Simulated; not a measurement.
# The cost of calculations on CH3AlF2Si

CH3AlF2Si has 8 atoms, and is taken here as neutral and with spin multiplicity 1. A run at the CCSD(T)/def2-TZVPP level (219 basis functions) finished in 1.7 min, on 2 threads of an Arm Neoverse V2. Every run below took under five minutes.

Neighbour distances include: Al–F 1.65 Å, Si–C 1.73 Å, Al–C 1.93 Å, C–F 1.36 Å. Single points, computed with an electronic-structure code. Hardware for each run: 2 threads of an Arm Neoverse V2.

| Method | Basis | Energy (hartree) | Correlation energy (hartree) | HOMO–LUMO gap (eV) | Dipole (D) | Wall time | Notes |
| --- | --- | --- | --- | --- | --- | --- | --- |
| LDA | def2-TZVPP (219 functions) | −767.79662 | – | 3.08 | – | 1.4 s |  |
| revPBE-D4 | def2-TZVPP (219 functions) | −771.46672 | – | 3.13 | – | 2.2 s |  |
| B97M-V | def2-TZVPP (219 functions) | −771.44111 | – | 3.45 | – | 10 s |  |
| r²SCAN-D4 | def2-TZVPP (219 functions) | −771.48526 | – | 3.45 | 3.10 | 6.0 s | also forces |
| HSE06-D4 | def2-TZVPP (219 functions) | −771.14564 | – | 4.09 | – | 3.5 s |  |
| PBE0-D4 | def2-TZVPP (219 functions) | −771.16856 | – | 4.86 | – | 3.3 s |  |
| r²SCANh-D4 | def2-TZVPP (219 functions) | −771.46682 | – | 4.10 | – | 6.5 s |  |
| B2PLYP | def2-TZVPP (219 functions) | −771.26763 | – | – | – | 6.5 s | 13 frozen orbitals |
| MP2 | def2-QZVPP (401 functions) | −770.41333 | −0.92479 | – | – | 21 s | 13 frozen orbitals |
| RPA@PBE | def2-TZVPP (219 functions) | −770.76079 | −1.37036 | – | – | 7.5 s | 13 frozen orbitals |
| CCSD(T) | def2-TZVPP (219 functions) | −770.37383 | −0.91262 | – | – | 1.7 min | 13 frozen orbitals |

At the same numerical settings on the same kind of machine, B2PLYP/def2-TZVPP took about 4.8 times as long as LDA/def2-TZVPP, RPA@PBE/def2-TZVPP about 5.6 times and CCSD(T)/def2-TZVPP about 77 times. No ratio to LDA/def2-TZVPP is drawn for r²SCAN-D4/def2-TZVPP or MP2/def2-QZVPP, since the runs differ in settings.

The CCSD(T)/def2-TZVPP run was launched with `dft run in.yaml --threads 2 --pin off --events-out ev --progress --plain --max-ram 4352MiB`.

Each time is the wall time of a single run on a host shared with other jobs, which makes it rough. The program was a development build of December 2026, and later builds may differ in speed. Unless noted, its times include a search for a lower state from other starts. The results hold for the settings shown, and need not be converged.
